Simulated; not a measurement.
What r²SCAN and CCSD(T) cost for C5H4FNSi

C5H4FNSi (SMILES N#C[Si]1(F)C=CC=C1) has 12 atoms, and is taken here as neutral and with spin multiplicity 1. A run at the CCSD(T)/def2-SVP level (136 basis functions) needed 85 s, on 2 threads of an AMD EPYC (Zen 3). Every run below took under five minutes.

Neighbour distances include: Si–F 1.62 Å, Si–C 1.86 Å, C–N 1.16 Å, C–C 1.35 to 1.50 Å. Single points, computed with an electronic-structure code. Hardware for each run: 2 threads of an AMD EPYC (Zen 3).

Method   Basis                       Energy (hartree)  Correlation energy (hartree)  HOMO–LUMO gap (eV)  Dipole (D)  Wall time  Notes
PBE0     def2-SVPD (199 functions)   −636.19928        –                             4.93                4.56        19 s       also forces
MP2      def2-TZVPP (315 functions)  −635.99376        −1.31245                      –                   –           39 s       12 frozen orbitals
CCSD(T)  def2-SVP (136 functions)    −635.30878        −1.14416                      –                   –           85 s       12 frozen orbitals

No ratio to PBE0/def2-SVPD is drawn for MP2/def2-TZVPP or CCSD(T)/def2-SVP, since the runs differ in settings.

Another geometry was used too. Neighbour distances include: Si–F 1.61 Å, Si–C 1.86 to 1.88 Å, C–N 1.14 Å, C–C 1.34 to 1.46 Å. Single point, run with an electronic-structure code. Settings: def2-SVP (136 functions); no search from other starts. r²SCAN-D4 took 4.8 s on 2 threads of an AMD EPYC (Zen 3). Result: energy −636.47356 hartree, HOMO–LUMO gap 3.18 eV.

The CCSD(T)/def2-SVP run was launched with:
    dft run input.yaml --threads 2 --pin off --max-ram 5220MiB --events-out events.jsonl --progress --plain --runs-dir runs

Each time is the wall time of a single run on a shared host, where other jobs can slow it. The program was a development build of December 2026, and later builds may differ in speed. Unless noted, its times include a search for a lower state from other starts. The results hold for the settings shown, and need not be converged.
